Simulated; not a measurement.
# How long does CCSD(T) take for CuB7?

CuB7 has 8 atoms, and is taken here with a charge of −1 and with spin multiplicity 2. A run at the CCSD(T)/def2-SVPD level (174 basis functions) finished in 3.7 min, on 4 threads of an Arm Neoverse V2, building on an earlier run.

Neighbour distances: Cu–B 1.90 Å, B–B 1.54 to 1.77 Å. Single points, computed with an electronic-structure code. Settings: unrestricted; no search from other starts.

| Method | Basis | Energy (hartree) | Correlation energy (hartree) | Wall time | Hardware | Notes |
| --- | --- | --- | --- | --- | --- | --- |
| PBE-D4 | def2-TZVPD (307 functions) | −1813.90731 | – | 11 s | 4 threads, Arm Neoverse V2 | started from an earlier run |
| r²SCAN-D4 | def2-TZVPD (307 functions) | −1814.28381 | – | 17 s | 4 threads, AMD EPYC 7B13 (Zen 3) | started from an earlier run |
| HF | 6-31G (90 functions) | −1811.12519 | – | 2.4 s | 4 threads, Arm Neoverse V2 |  |
| PBE0-D4 | def2-TZVPD (307 functions) | −1813.91282 | – | 24 s | 4 threads, Arm Neoverse V2 | started from an earlier run |
| r²SCAN0-D4 | def2-TZVPD (307 functions) | −1814.20391 | – | 38 s | 4 threads, Arm Neoverse V2 | started from an earlier run |
| r²SCANh-D4 | def2-TZVPD (307 functions) | −1814.25069 | – | 38 s | 4 threads, Arm Neoverse V2 | started from an earlier run |
| MP2 | def2-TZVPD (307 functions) | −1812.66460 | −1.12074 | 29 s | 4 threads, Arm Neoverse V2 | 16 frozen orbitals; started from an earlier run |
| RPA@PBE | def2-TZVPD (307 functions) | −1813.10627 | −1.67097 | 21 s | 4 threads, Arm Neoverse V2 | 16 frozen orbitals; started from an earlier run |
| CCSD(T) | def2-SVPD (174 functions) | −1812.10726 | −0.96741 | 3.7 min | 4 threads, Arm Neoverse V2 | 16 frozen orbitals; started from an earlier run |

No ratio to PBE-D4/def2-TZVPD is drawn for the higher levels, because of different hardware or settings or a start from an earlier run. ⟨S²⟩ of the unrestricted determinant reaches 2.15, against 0.75 for a pure spin state.

The CCSD(T)/def2-SVPD run was launched with `dft run in.yaml --threads 4 --pin off --events-out ev --progress --plain --max-ram 4787MiB`.

Each time is the wall time of a single run on a shared host, where other jobs can slow it. The times of the program are those of a development build of December 2026. The results hold for the settings shown, and need not be converged.
